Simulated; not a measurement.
# Timings for Mg2S: PBE, PBE0 and more

Mg2S has 3 atoms, and is taken here as neutral and with spin multiplicity 1. A run at the PBE0-D4/def2-TZVP level (101 basis functions) took 0.60 s, on 4 threads of an Arm Neoverse V1.

Neighbour distances: Mg–S 2.25 Å. Single points, run with an electronic-structure code. Settings: def2-TZVP (101 functions). Hardware for each run: 4 threads of an Arm Neoverse V1.

| Method | Energy (hartree) | HOMO–LUMO gap (eV) | Wall time | Notes |
| --- | --- | --- | --- | --- |
| PBE-D4 | −797.97386 | 0.44 | 0.55 s | no search from other starts; started from an earlier run |
| r²SCAN-D4 | −798.29921 | 0.46 | 1.4 s | no search from other starts; started from an earlier run |
| PBE0-D4 | −798.03083 | 1.25 | 0.60 s |  |

No ratio to PBE-D4 is drawn for r²SCAN-D4 or PBE0-D4, because of different settings or a start from an earlier run.

The PBE0-D4 run was launched with `dft run in.yaml --threads 4 --pin off --events-out ev --progress --plain --max-ram 3916MiB`.

Each time is the wall time of a single run on a host shared with other jobs, which makes it rough. The times of the program are those of a development build of December 2026. Unless noted, its times include a search for a lower state from other starts. The results hold for the settings shown, and need not be converged.
